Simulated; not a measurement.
# MgLa2O4: results and run times by method

The system is a crystal of composition MgLa2O4. A run at the HSE06 level (14 atoms, 4×4×4 k mesh) took 2.1 min, on one NVIDIA H100 GPU and 2 threads of an AMD EPYC 7R13 (Zen 3).

Cell: 14 atoms, space group Cmce, edges of 6.817, 6.817 and 5.600 Å, angles of 90°, 90° and 132.3°, 13.74 Å³ per atom. Single points with forces, stress and bands on a path, run with an electronic-structure code. Settings: no spin polarisation. Each one ran with one NVIDIA H100 GPU and 2 threads of an AMD EPYC 7R13 (Zen 3).

| Method | Basis | k mesh | Gap (eV) | Pressure (GPa) | Largest force (eV/Å) | Wall time | Notes |
| --- | --- | --- | --- | --- | --- | --- | --- |
| PBE | PAW, 420 eV | 6×6×6 | 3.21 | 2.4 | 0.104 | 5.5 s | also fields on a grid |
| r²SCAN | PAW, 500 eV | 6×6×6 | 3.63 | 0.0 | 0.001 | 3.7 s |  |
| HSE06 | PAW, 420 eV | 4×4×4 | 4.67 | −1.2 | 0.129 | 2.1 min |  |
| PBE0 | PAW, 420 eV | 4×4×4 | 5.41 | −1.1 | 0.119 | 2.2 min |  |

No ratio to PBE is drawn for r²SCAN, HSE06 or PBE0, since the runs differ in settings.

Starting cell: 14 atoms, space group Cmce, edges of 6.827, 6.827 and 5.682 Å, angles of 90°, 90° and 131.9°, 14.09 Å³ per atom. Relaxations of cell and atoms, computed with an electronic-structure code. Settings: a 4×4×4 k mesh; no spin polarisation. Hardware for each run: one NVIDIA H100 GPU and 2 threads of an AMD EPYC 7R13 (Zen 3).

| Method | Basis | Relaxed volume (Å³/atom) | Gap (eV) | Wall time |
| --- | --- | --- | --- | --- |
| PBEsol | PAW, 420 eV | 13.53 | 3.30 | 11 s |
| r²SCAN | PAW, 500 eV | 13.74 | 3.63 | 15 s |

No ratio is drawn from the two times, since the runs differ in settings.

Each time is the wall time of a single run on a shared host, where other jobs can slow it. Other jobs may have used the GPU too. The times of the program are those of a development build of December 2026. Gaps are read on the k mesh, which can miss the band edges. Results belong to these settings; their convergence is not shown here.
